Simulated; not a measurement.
# What r²SCAN and PBE0 cost for C3H10FNSi

C3H10FNSi (SMILES CC(C)[SiH](N)F) has 16 atoms, and is taken here as neutral and with spin multiplicity 3, which need not be its ground state. A run at the PBE0/def2-SVPD level (207 basis functions) needed 9.6 s, on 4 threads of an Arm Neoverse V2. Every run below took under ten seconds.

Neighbour distances include: Si–F 1.64 Å, Si–N 1.71 Å, Si–C 1.87 Å, C–C 1.53 Å. Single point, run with an electronic-structure code. Settings: def2-SVPD (207 functions); unrestricted. PBE0 took 9.6 s on 4 threads of an Arm Neoverse V2. Result: energy −563.58778 hartree.

Another geometry was used too. Neighbour distances include: Si–F 1.62 Å, Si–N 1.72 Å, Si–C 1.90 Å, C–C 1.53 Å. Single point, run with an electronic-structure code. Settings: def2-SVP (138 functions); unrestricted; no search from other starts. r²SCAN-D4 took 3.9 s on 4 threads of an Arm Neoverse V2. Result: energy −563.81252 hartree.

The PBE0/def2-SVPD run was launched with `dft run input.yaml --threads 4 --pin off --max-ram 7830MiB --events-out events.jsonl --progress --plain --runs-dir runs`.

Times are wall-clock times, each measured once on a shared host, where other jobs can slow it. The program was a development build of December 2026, and later builds may differ in speed. Unless noted, its times include a search for a lower state from other starts. The results hold for the settings shown, and need not be converged.
